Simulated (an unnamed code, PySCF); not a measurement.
# C5H9FSe: results and run times by method

C5H9FSe (SMILES CC(=[Se])CC(C)F) has 16 atoms, and is taken here as neutral and with spin multiplicity 1.

Neighbour distances: C–Se 1.77 Å, C–F 1.38 Å, C–C 1.48 to 1.54 Å, C–H 1.09 to 1.10 Å. Single points, computed with the unnamed code. Each one ran with 4 threads of an Arm Neoverse V1.

| Method | Basis | Energy (hartree) | Wall time | Notes |
| --- | --- | --- | --- | --- |
| r²SCAN-D4 | def2-SVP (161 functions) | −2696.64765 | 3.3 s | no search from other starts |
| HF | STO-3G (57 functions) | −2663.83226 | 0.34 s |  |

No ratio is drawn from the two times, since the runs differ in settings.

Another geometry was used too. Neighbour distances: C–Se 1.77 Å, C–F 1.39 Å, C–C 1.49 to 1.53 Å, C–H 1.10 Å. TDDFT calculation with polarisability, computed with PySCF 2.14.0 (with in-house routines). Settings: def2-SVPD (236 functions); density fitting; continuum solvent, dimethylsulfoxide; B3LYP (6 singlets). Result: lowest singlet excitation 2.29 eV, HOMO–LUMO gap 3.56 eV.

The r²SCAN-D4/def2-SVP run was launched with `dft run input.yaml --threads 4 --pin off --max-ram 7830MiB --events-out events.jsonl --progress --plain --runs-dir runs`.

Each time is the wall time of a single run on a host shared with other jobs, which makes it rough. The times of the unnamed code are those of a development build of December 2026. Unless noted, its times include a search for a lower state from other starts. Results belong to these settings; their convergence is not shown here.
